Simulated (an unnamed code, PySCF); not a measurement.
How long does PBE0 take for CH7ClGe2?

CH7ClGe2 (SMILES [CH3][GeH]([Cl])[GeH3]) has 11 atoms, and is taken here as neutral and with spin multiplicity 1. An NMR calculation at the PBE0/pcSseg-1 level (158 basis functions) took 45 s in PySCF, on 1 thread of an Arm Neoverse N1.

Neighbour distances include: Ge–Ge 2.41 Å, Ge–Cl 2.11 Å, Ge–C 1.99 Å, Ge–H 1.50 to 1.53 Å. NMR calculation with field gradients and fields on a grid, computed with PySCF 2.14.0 (with in-house routines). Settings: pcSseg-1 (158 functions); density fitting. PBE0 took 45 s on 1 thread of an Arm Neoverse N1. Result: mean C shielding 179.8 ppm, mean H shielding 29.06 ppm, HOMO–LUMO gap 7.91 eV.

Neighbour distances at the start include: Ge–Ge 2.40 Å, Ge–Cl 2.22 Å, Ge–C 1.96 Å, Ge–H 1.55 Å. Geometry optimisation, computed with the unnamed code. Settings: def2-SVP (131 functions), PBE. Result: energy −4654.98582 hartree, dipole 2.26 D.

Each time is the wall time of a single run on a shared host, where other jobs can slow it. Results belong to these settings; their convergence is not shown here.
